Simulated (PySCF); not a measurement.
# What ωB97X-D and PBE0 cost for CH10O2Si4

CH10O2Si4 (SMILES O=CO[SiH2][SiH2][SiH2][SiH3]) has 17 atoms, and is taken here as neutral and with spin multiplicity 1. An NMR calculation at the PBE0/pcSseg-1 level (197 basis functions) needed 26 s in PySCF, on 1 thread of an Arm Neoverse V2.

Neighbour distances include: Si–Si 2.34 to 2.35 Å, Si–O 1.73 Å, C–O 1.20 to 1.32 Å, Si–H 1.49 to 1.50 Å. NMR calculations, run with PySCF 2.14.0 (with in-house routines). Settings: pcSseg-1 (197 functions); density fitting. Each one ran with 1 thread of an Arm Neoverse V2.
- PBE0 (also field gradients): 26 s; mean C shielding 17.1 ppm, mean H shielding 26.91 ppm, HOMO–LUMO gap 7.44 eV
- ωB97X-D: 42 s; mean C shielding 15.8 ppm, mean H shielding 27.09 ppm, HOMO–LUMO gap 10.95 eV

No ratio is drawn from the two times, since the runs differ in settings.

Times are wall-clock times, each measured once on a shared host, where other jobs can slow it. Results belong to these settings; their convergence is not shown here.
